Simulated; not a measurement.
# Timings for C12H14: PBE, B2PLYP and more

C12H14 has 26 atoms, and is taken here with a charge of −1 and with spin multiplicity 2. A run at the B2PLYP/def2-TZVP level (456 basis functions) finished in 68 s, on 4 threads of an Arm Neoverse V2, building on an earlier run. Every run below took under five minutes.

Neighbour distances: C–C 1.35 to 1.44 Å, C–H 1.09 to 1.10 Å. Single points, run with an electronic-structure code. Settings: def2-TZVP (456 functions); unrestricted; no search from other starts. Hardware for each run: 4 threads of an Arm Neoverse V2.

| Method | Energy (hartree) | Wall time | Notes |
| --- | --- | --- | --- |
| PBE-D4 | −465.22371 | 16 s | started from an earlier run |
| PBE0-D4 | −465.26104 | 36 s |  |
| B2PLYP | −465.36952 | 68 s | 12 frozen orbitals; started from an earlier run |

No ratio to PBE-D4 is drawn for PBE0-D4 or B2PLYP, because of different settings or a start from an earlier run. The highest filled level lies above zero in at least one run, where the extra charge is then held only by the finite basis. ⟨S²⟩ of the unrestricted determinant reaches 0.90, against 0.75 for a pure spin state.

The B2PLYP run was launched with `dft run in.yaml --threads 4 --pin off --events-out ev --progress --plain --max-ram 6963MiB`.

Times are wall-clock times, each measured once on a host shared with other jobs, which makes it rough. The program was a development build of December 2026, and later builds may differ in speed. The results hold for the settings shown, and need not be converged.
